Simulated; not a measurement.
# What r²SCAN and PBE0 cost for CH2ClGaSi

CH2ClGaSi has 6 atoms, and is taken here as neutral and with spin multiplicity 3, which need not be its ground state. A run at the PBE0/def2-TZVPD level (198 basis functions) needed 17 s, on 2 threads of an Arm Neoverse V1. Every run below took under a minute.

Neighbour distances include: Ga–Cl 2.73 Å, Ga–C 2.21 Å, Si–Cl 2.24 Å, Si–C 1.81 Å. Single point, computed with an electronic-structure code. Settings: def2-TZVPD (198 functions); unrestricted. PBE0 took 17 s on 2 threads of an Arm Neoverse V1. Result: energy −2713.26069 hartree.

Another geometry was used too. Neighbour distances include: Ga–Cl 2.44 Å, Ga–C 2.46 Å, Si–Cl 2.48 Å, Si–C 1.81 Å. Single point, computed with an electronic-structure code. Settings: def2-SVP (92 functions); unrestricted; no search from other starts. r²SCAN-D4 took 4.5 s on 2 threads of an Arm Neoverse V1. Result: energy −2713.20028 hartree.

The PBE0/def2-TZVPD run was launched with `dft run input.yaml --threads 2 --pin off --max-ram 4350MiB --events-out events.jsonl --progress --plain --runs-dir runs`.

Each time is the wall time of a single run on a host shared with other jobs, which makes it rough. The times of the program are those of a development build of December 2026. Unless noted, its times include a search for a lower state from other starts. Results belong to these settings; their convergence is not shown here.
